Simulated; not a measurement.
# How long does CCSD(T) take for CH4AlSi?

CH4AlSi has 7 atoms, and is taken here with a charge of +1 and with spin multiplicity 1. A run at the CCSD(T)/def2-TZVP level (129 basis functions) needed 4.5 s, on 2 threads of an Intel Xeon Platinum 8488C (Sapphire Rapids). Every run below took under ten seconds.

Neighbour distances: Si–C 1.84 Å, Si–H 1.50 Å, C–H 1.09 to 1.10 Å. No bond of normal length joins CH4Si and Al, which come within 2.93 Å. Single points, computed with an electronic-structure code. Hardware for each run: 2 threads of an Intel Xeon Platinum 8488C (Sapphire Rapids).

| Method | Basis | Energy (hartree) | Correlation energy (hartree) | HOMO–LUMO gap (eV) | Wall time | Notes |
| --- | --- | --- | --- | --- | --- | --- |
| PBE0 | def2-TZVPD (159 functions) | −571.86008 | – | 3.22 | 2.1 s | also forces |
| CCSD(T) | def2-TZVP (129 functions) | −571.16140 | −0.36558 | – | 4.5 s | 11 frozen orbitals |

No ratio is drawn from the two times, since the runs differ in settings.

The CCSD(T)/def2-TZVP run was launched with `dft run input.yaml --threads 2 --pin off --max-ram 4350MiB --events-out events.jsonl --progress --plain --runs-dir runs`.

Each time is the wall time of a single run on a host shared with other jobs, which makes it rough. The program was a development build of December 2026, and later builds may differ in speed. Unless noted, its times include a search for a lower state from other starts. The results hold for the settings shown, and need not be converged.
